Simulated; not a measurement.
# What HF and r²SCAN cost for GeSiPH6

GeSiPH6 has 9 atoms, and is taken here with a charge of +1 and with spin multiplicity 1. A run at the r²SCAN-D4/def2-SVP level (98 basis functions) took 1.6 s, on 2 threads of an Arm Neoverse V1. Every run below took under ten seconds.

Neighbour distances include: Ge–P 2.46 Å, Si–P 2.16 Å, Ge–H 1.64 Å, P–H 1.41 Å. No bond of normal length joins GeSiPH4, H and H, which come within 0.82 Å. Single points, run with an electronic-structure code. Hardware for each run: 2 threads of an Arm Neoverse V1.
- r²SCAN-D4 (def2-SVP, 98 functions; no search from other starts): 1.6 s; energy −2710.57122 hartree
- HF (STO-3G, 42 functions): 0.18 s; energy −2677.45461 hartree

No ratio is drawn from the two times, since the runs differ in settings.

The r²SCAN-D4/def2-SVP run was launched with `dft run input.yaml --threads 2 --pin off --max-ram 4350MiB --events-out events.jsonl --progress --plain --runs-dir runs`.

Times are wall-clock times, each measured once on a host shared with other jobs, which makes it rough. The times of the program are those of a development build of December 2026. Unless noted, its times include a search for a lower state from other starts. Results belong to these settings; their convergence is not shown here.
